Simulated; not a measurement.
# CHP: results and run times by method

CHP has 3 atoms, and is taken here as neutral and with spin multiplicity 3, which need not be its ground state. A run at the B2PLYP/def2-QZVPP level (157 basis functions) finished in 87 s, on 1 thread of an Arm Neoverse N1.

Neighbour distances: C–P 1.60 Å, P–H 1.42 Å. Single points, run with an electronic-structure code. Settings: unrestricted.

| Method | Basis | Energy (hartree) | Correlation energy (hartree) | Wall time | Hardware | Notes |
| --- | --- | --- | --- | --- | --- | --- |
| BLYP | def2-QZVPP (157 functions) | −379.78447 | – | 54 s | 1 thread, Arm Neoverse N1 |  |
| PBE | def2-QZVPP (157 functions) | −379.58336 | – | 57 s | 1 thread, Arm Neoverse N1 |  |
| B97M-V | def2-QZVPP (157 functions) | −379.69968 | – | 2.5 min | 1 thread, Arm Neoverse N1 |  |
| r²SCAN | def2-QZVPP (157 functions) | −379.74194 | – | 83 s | 1 thread, Arm Neoverse N1 |  |
| HF | def2-QZVPP (157 functions) | −378.93982 | – | 41 s | 1 thread, Arm Neoverse N1 |  |
| B3LYP | def2-QZVPP (157 functions) | −379.80628 | – | 44 s | 1 thread, Arm Neoverse N1 |  |
| PBE0 | def2-QZVPP (157 functions) | −379.60534 | – | 42 s | 1 thread, Arm Neoverse N1 |  |
| ωB97M-V | def2-QZVPP (157 functions) | −379.73603 | – | 1.8 min | 1 thread, Arm Neoverse N1 |  |
| B2PLYP | def2-QZVPP (157 functions) | −379.62866 | – | 87 s | 1 thread, Arm Neoverse N1 | 6 frozen orbitals |
| RPA@PBE | cc-pVDZ (37 functions) | −379.25868 | −0.38301 | 6.5 s | 1 thread, AMD EPYC 7R13 (Zen 3) | 6 frozen orbitals |
| BCCD(T) | 6-31G (24 functions) | −379.67451 | −0.13655 | 0.75 s | 1 thread, Arm Neoverse V2 | 6 frozen orbitals; no search from other starts; scalar-relativistic |

No ratio to PBE/def2-QZVPP is drawn for the higher levels, because of different hardware or settings or searches for a lower state. ⟨S²⟩ of the unrestricted determinant reaches 2.65, against 2.00 for a pure spin state.

The B2PLYP/def2-QZVPP run was launched with `dft run in.yaml --threads 1 --pin off --events-out ev --progress --plain --max-ram 2393MiB`.

Each time is the wall time of a single run on a shared host, where other jobs can slow it. The times of the program are those of a development build of December 2026. Unless noted, its times include a search for a lower state from other starts. The results hold for the settings shown, and need not be converged.
